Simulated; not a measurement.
# How long does PBE0 take for W4S6?

W4S6 has 10 atoms, and is taken here as neutral and with spin multiplicity 1. A run at the PBE0-D4/def2-TZVP level (382 basis functions) took 43 s, on 4 threads of an Arm Neoverse V1. Every run below took under a minute.

Neighbour distances: W–W 2.47 to 2.86 Å, W–S 2.15 to 2.47 Å, S–S 2.05 Å. Single points, computed with an electronic-structure code. Settings: def2-TZVP (382 functions); no search from other starts; core potential. Hardware for each run: 4 threads of an Arm Neoverse V1.

| Method | Energy (hartree) | HOMO–LUMO gap (eV) | Wall time | Notes |
| --- | --- | --- | --- | --- |
| PBE-D4 | −2657.25930 | 0.42 | 16 s | started from an earlier run |
| r²SCAN-D4 | −2658.02830 | 0.51 | 41 s | started from an earlier run |
| PBE0-D4 | −2657.16187 | 1.70 | 43 s |  |

No ratio to PBE-D4 is drawn for r²SCAN-D4 or PBE0-D4, because of different settings or a start from an earlier run.

The PBE0-D4 run was launched with `dft run in.yaml --threads 4 --pin off --events-out ev --progress --plain --max-ram 6963MiB`.

Each time is the wall time of a single run on a host shared with other jobs, which makes it rough. The program was a development build of December 2026, and later builds may differ in speed. Results belong to these settings; their convergence is not shown here.
